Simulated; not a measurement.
What PBE and RPA@PBE cost for Ge5H3

Ge5H3 has 8 atoms, and is taken here as neutral and with spin multiplicity 2. A run at the RPA@PBE/def2-TZVP level (258 basis functions) took 22 s, on 4 threads of an Intel Xeon at 2.5 GHz, building on an earlier run.

Neighbour distances: Ge–Ge 2.43 to 2.90 Å, Ge–H 1.57 to 1.78 Å. Single points, computed with an electronic-structure code. Settings: unrestricted; no search from other starts. Each one ran with 4 threads of an Intel Xeon at 2.5 GHz.

Method      Basis                      Energy (hartree)  Correlation energy (hartree)  Dipole (D)  Wall time  Notes
PBE-D4      def2-TZVP (258 functions)  −10385.32256      –                             –           13 s       started from an earlier run
r²SCAN-D4   def2-TZVP (258 functions)  −10386.82446      –                             0.21        32 s       started from an earlier run; also forces
HF          def2-TZVP (258 functions)  −10378.55642      –                             –           49 s       started from an earlier run
B3LYP-D4    6-31G (141 functions)      −10385.31201      –                             –           14 s
PBE0-D4     def2-TZVP (258 functions)  −10385.56827      –                             –           35 s       started from an earlier run
r²SCAN0-D4  def2-TZVP (258 functions)  −10386.72044      –                             –           46 s       started from an earlier run
MP2         def2-TZVP (258 functions)  −10379.79818      −1.24176                      –           52 s       45 frozen orbitals; started from an earlier run
RPA@PBE     def2-TZVP (258 functions)  −10380.27365      −1.84052                      –           22 s       45 frozen orbitals; started from an earlier run

No ratio to PBE-D4/def2-TZVP is drawn for the higher levels, because of different settings or a start from an earlier run.

The RPA@PBE/def2-TZVP run was launched with:
    dft run in.yaml --threads 4 --pin off --events-out ev --progress --plain --max-ram 4787MiB

Each time is the wall time of a single run on a shared host, where other jobs can slow it. The times of the program are those of a development build of December 2026. The results hold for the settings shown, and need not be converged.
